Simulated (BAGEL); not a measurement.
# What HF and B3LYP cost for CH5ClGa

CH5ClGa (SMILES [CH3][GaH2-][Cl]) has 8 atoms, and is taken here with a charge of −1 and with spin multiplicity 1. A run at the B3LYP/6-31G* level (74 basis functions) took 11 s in BAGEL, on 1 thread of an Intel Xeon Platinum 8488C (Sapphire Rapids). Every run below took under a minute.

Neighbour distances: Ga–Cl 2.14 Å, Ga–C 2.03 Å, Ga–H 1.57 Å, C–H 1.10 Å. Single points, run with BAGEL 1.2.2. Settings: 6-31G* (74 functions); density fitting with qzvpp-jkfit. Hardware for each run: 1 thread of an Intel Xeon Platinum 8488C (Sapphire Rapids).

| Method | Energy (hartree) | HOMO–LUMO gap (eV) | Wall time |
| --- | --- | --- | --- |
| HF | −2423.29020 | 12.90 | 2.2 s |
| B3LYP | −2426.02391 | 7.20 | 11 s |
| PBE0 | −2425.49811 | 7.65 | 11 s |

No ratio to HF is drawn for B3LYP or PBE0, because of a very short run.

The B3LYP run was launched with `BAGEL_NUM_THREADS=1 BAGEL calc.json > calc.out`.

Each time is the wall time of a single run on a shared host, where other jobs can slow it. Results belong to these settings; their convergence is not shown here.
